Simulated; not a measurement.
# The cost of calculations on C2H3B

C2H3B has 6 atoms, and is taken here as neutral and with spin multiplicity 1. A run at the CCSD(T)/def2-TZVPP level (135 basis functions) took 12 s, on 2 threads of an Intel Xeon Platinum 8259CL (Cascade Lake). Every run below took under a minute.

Neighbour distances: B–C 1.35 to 1.43 Å, C–H 1.07 to 1.09 Å. Single points, computed with an electronic-structure code. Settings: def2-TZVPP (135 functions). Each run used 2 threads of an Intel Xeon Platinum 8259CL (Cascade Lake).

| Method | Energy (hartree) | Correlation energy (hartree) | HOMO–LUMO gap (eV) | Wall time | Notes |
| --- | --- | --- | --- | --- | --- |
| PBE-D4 | −102.60310 | – | – | 1.9 s |  |
| r²SCAN-D4 | −102.67885 | – | – | 3.0 s |  |
| B3LYP-D4 | −102.76432 | – | – | 1.7 s |  |
| PBE0-D4 | −102.60669 | – | 2.91 | 1.8 s |  |
| ωB97M-V | −102.68893 | – | – | 6.0 s |  |
| CCSD(T) | −102.50252 | −0.46310 | – | 12 s | 3 frozen orbitals |

At the same numerical settings on the same kind of machine, ωB97M-V took about 3.1 times as long as PBE-D4, and CCSD(T) about 6.3 times. No ratio to PBE-D4 is drawn for r²SCAN-D4 or B3LYP-D4, because of possibly different loads on the hosts.

The CCSD(T) run was launched with `dft run in.yaml --threads 2 --pin off --events-out ev --progress --plain --max-ram 4352MiB`.

Times are wall-clock times, each measured once on a host shared with other jobs, which makes it rough. The program was a development build of December 2026, and later builds may differ in speed. Unless noted, its times include a search for a lower state from other starts. Results belong to these settings; their convergence is not shown here.
